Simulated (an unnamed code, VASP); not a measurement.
Timings for CdZn2N2: PBE and r²SCAN

The system is a crystal of composition CdZn2N2. A run at the r²SCAN level (10 atoms, 8×8×8 k mesh) needed 55 min in VASP, with 1 MPI rank on an AMD EPYC (Zen 5).

Starting cell: 10 atoms, space group Fddd, edges of 6.021, 5.944 and 5.334 Å, angles of 64.3°, 62.8° and 52.9°, 13.21 Å³ per atom. Relaxation of cell and atoms, run with the unnamed code. Settings: plane waves to 420 eV with PAW; an 8×8×8 k mesh; no spin polarisation; PBE. Result: relaxed volume 13.17 Å³/atom, gap 0.02 eV.

Another cell: 10 atoms, space group Fddd, edges of 6.014, 5.936 and 5.331 Å, angles of 64.3°, 62.8° and 53°, 13.17 Å³ per atom. Single point with forces and stress, computed with VASP 6.6.1. Settings: plane waves to 660 eV with PAW (Cd, N, Zn); an 8×8×8 k mesh; no spin polarisation. r²SCAN took 55 min with 1 MPI rank on an AMD EPYC (Zen 5). Result: gap 0.03 eV, pressure −3.7 GPa, largest force 0.070 eV/Å.

The time of r²SCAN includes a first step with PBE, which took 16 min.

Each step of the r²SCAN run was launched with:
    mpirun -np 1 vasp_std > vasp.out

Each time is the wall time of a single run on a shared host, where other jobs can slow it. Gaps are read on the k mesh, which can miss the band edges. Results belong to these settings; their convergence is not shown here.
